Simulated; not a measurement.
The cost of calculations on Li4CrP2O8

The system is a periodic cell of composition Li4CrP2O8. A run at the r²SCAN level (15 atoms, 7×6×6 k mesh) took 1.7 min, on 1 thread of an AMD EPYC 9R45 (Zen 5). Every run below took under five minutes.

Cell: 15 atoms, space group P-1, edges of 4.866, 5.512 and 6.075 Å, angles of 96.6°, 96.1° and 98.1°, 10.60 Å³ per atom. Single points with forces, stress, populations and field gradients, run with an electronic-structure code. Settings: a 7×6×6 k mesh; no spin polarisation. Each one ran with 1 thread of an AMD EPYC 9R45 (Zen 5).

Method  Basis        Gap (eV)  Pressure (GPa)  Largest force (eV/Å)  Wall time
PBE     PAW, 420 eV  none      −2.1            0.617                 54 s
r²SCAN  PAW, 500 eV  0.52      −6.8            0.716                 1.7 min

No cost ratio is given, since the runs differ in settings. The forces show that the atoms are well away from equilibrium.

The r²SCAN run was launched with:
    dft run input.yaml --threads 1 --pin off --max-ram 2560MiB --backend cpu --events-out ev --progress --plain --runs-dir out

Each time is the wall time of a single run on a host shared with other jobs, which makes it rough. The program was a development build of December 2026, and later builds may differ in speed. Gaps are read on the k mesh, which can miss the band edges. Results belong to these settings; their convergence is not shown here.
